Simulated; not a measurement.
# Timings for Ba2MgB2O6: PBE and r²SCAN

The system is a crystal of composition Ba2MgB2O6. A relaxation of cell and atoms at the r²SCAN level (11 atoms, 6×6×6 k mesh) needed 2.6 min, on 1 thread of an Arm Neoverse V2. Every run below took under five minutes.

Starting cell: 11 atoms, space group R-3m, edges of 6.336 Å, angles of 50.2°, 12.56 Å³ per atom. Relaxations of cell and atoms, computed with an electronic-structure code. Settings: a 6×6×6 k mesh; no spin polarisation.
- PBE (plane waves to 420 eV with PAW; also fields on a grid): 2.3 min on 1 thread of an Intel Xeon Platinum 8488C (Sapphire Rapids); relaxed volume 12.83 Å³/atom, gap 4.66 eV
- r²SCAN (plane waves to 500 eV with PAW): 2.6 min on 1 thread of an Arm Neoverse V2; relaxed volume 12.45 Å³/atom, gap 5.61 eV

No cost ratio is given, since the runs differ in hardware and settings.

The r²SCAN run was launched with `dft run input.yaml --threads 1 --pin off --max-ram 2560MiB --backend cpu --events-out ev --progress --plain --runs-dir out`.

Each time is the wall time of a single run on a shared host, where other jobs can slow it. The program was a development build of December 2026, and later builds may differ in speed. Gaps are read on the k mesh, which can miss the band edges. Results belong to these settings; their convergence is not shown here.
